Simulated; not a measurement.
# The cost of calculations on C2H4O2S

C2H4O2S (SMILES O=CC(O)S) has 9 atoms, and is taken here as neutral and with spin multiplicity 1. A run at the CCSD(T)/def2-TZVPP level (222 basis functions) took 1.8 min, on 2 threads of an Intel Xeon Platinum 8259CL (Cascade Lake). Every run below took under five minutes.

Neighbour distances include: C–S 1.84 Å, C–O 1.20 to 1.37 Å, C–C 1.51 Å, S–H 1.34 Å. Single points, computed with an electronic-structure code. Each one ran with 2 threads of an Intel Xeon Platinum 8259CL (Cascade Lake).

| Method | Basis | Energy (hartree) | Correlation energy (hartree) | HOMO–LUMO gap (eV) | Dipole (D) | Wall time | Notes |
| --- | --- | --- | --- | --- | --- | --- | --- |
| LDA | def2-TZVPP (222 functions) | −624.19401 | – | 3.63 | – | 1.6 s |  |
| BLYP-D4 | def2-TZVPP (222 functions) | −627.31025 | – | 3.72 | – | 2.7 s |  |
| B97M-V | def2-TZVPP (222 functions) | −627.20295 | – | 4.43 | – | 11 s |  |
| r²SCAN-D4 | def2-TZVPP (222 functions) | −627.20566 | – | 4.21 | 1.25 | 6.0 s | also forces |
| CAM-B3LYP-D4 | def2-TZVPP (222 functions) | −627.27501 | – | 8.68 | – | 4.6 s |  |
| HSE06-D4 | def2-TZVPP (222 functions) | −626.94551 | – | 5.34 | – | 4.7 s |  |
| PBE0-D4 | def2-TZVPP (222 functions) | −626.96415 | – | 6.13 | – | 4.0 s |  |
| PBE-QIDH | def2-TZVPP (222 functions) | −626.83701 | – | – | – | 8.0 s | 9 frozen orbitals |
| MP2 | def2-QZVPP (418 functions) | −626.47571 | −1.04582 | – | – | 28 s | 9 frozen orbitals |
| RPA@PBE | def2-TZVPP (222 functions) | −626.87975 | −1.53629 | – | – | 6.5 s | 9 frozen orbitals |
| CCSD(T) | def2-TZVPP (222 functions) | −626.45189 | −1.04369 | – | – | 1.8 min | 9 frozen orbitals |

With matching settings and hardware, PBE-QIDH/def2-TZVPP took about 4.9 times as long as LDA/def2-TZVPP, RPA@PBE/def2-TZVPP about 3.9 times and CCSD(T)/def2-TZVPP about 67 times. No ratio to LDA/def2-TZVPP is drawn for r²SCAN-D4/def2-TZVPP or MP2/def2-QZVPP, since the runs differ in settings.

The CCSD(T)/def2-TZVPP run was launched with `dft run in.yaml --threads 2 --pin off --events-out ev --progress --plain --max-ram 4352MiB`.

Times are wall-clock times, each measured once on a host shared with other jobs, which makes it rough. The program was a development build of December 2026, and later builds may differ in speed. Unless noted, its times include a search for a lower state from other starts. The results hold for the settings shown, and need not be converged.
